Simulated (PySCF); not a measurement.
# How long does PBE0 take for C8H15BO2?

C8H15BO2 (SMILES COB(OC)C1CC12CCC2) has 26 atoms, and is taken here as neutral and with spin multiplicity 1. An NMR calculation at the PBE0/pcSseg-1 level (262 basis functions) finished in 49 s in PySCF, on 2 threads of an Intel Xeon Platinum 8488C (Sapphire Rapids).

Neighbour distances include: C–O 1.40 Å, B–O 1.36 to 1.37 Å, C–C 1.48 to 1.54 Å, B–C 1.56 Å. NMR calculations, run with PySCF 2.14.0 (with in-house routines). Settings: pcSseg-1 (262 functions); density fitting. Each run used 2 threads of an Intel Xeon Platinum 8488C (Sapphire Rapids).
- KT2: 72 s; mean C shielding 150.3 ppm, mean H shielding 28.79 ppm, HOMO–LUMO gap 6.10 eV
- PBE0 (also field gradients): 49 s; mean C shielding 153.2 ppm, mean H shielding 28.98 ppm, HOMO–LUMO gap 8.27 eV

No ratio is drawn from the two times, since the runs differ in settings.

Each time is the wall time of a single run on a shared host, where other jobs can slow it. Results belong to these settings; their convergence is not shown here.
